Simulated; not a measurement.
# Timings for Ga16As16HCl: PBE, HSE06 and more

The system is a slab of composition Ga16As16HCl. A run at the HSE06-D3(BJ) level (34 atoms, 2×2×1 k mesh) needed 28 s, on one NVIDIA H100 GPU and 4 threads of an AMD EPYC 7R13 (Zen 3). Every run below took under a minute.

Cell: 34 atoms, edges of 7.995, 11.306 and 21.496 Å, angles of 90°. Single points, computed with an electronic-structure code. Settings: a 2×2×1 k mesh; no spin polarisation. Each one ran with one NVIDIA H100 GPU and 4 threads of an AMD EPYC 7R13 (Zen 3).

| Method | Basis | Gap (eV) | Largest force (eV/Å) | Wall time | Notes |
| --- | --- | --- | --- | --- | --- |
| PBE-D3(BJ) | PAW, 420 eV | 0.58 | 1.379 | 3.2 s | also forces |
| r²SCAN+rVV10 | PAW, 500 eV | 0.74 | 1.677 | 12 s | also forces |
| HSE06-D3(BJ) | PAW, 420 eV | 1.15 | – | 28 s |  |

No ratio to PBE-D3(BJ) is drawn for r²SCAN+rVV10 or HSE06-D3(BJ), since the runs differ in settings. The gap is 0.57 eV wider with HSE06-D3(BJ) than with PBE-D3(BJ). The forces show that the atoms are well away from equilibrium.

Each time is the wall time of a single run on a shared host, where other jobs can slow it. Other jobs may have used the GPU too. The program was a development build of December 2026, and later builds may differ in speed. Gaps lie between the cell's highest filled and lowest empty level on the k mesh. Results belong to these settings; their convergence is not shown here.
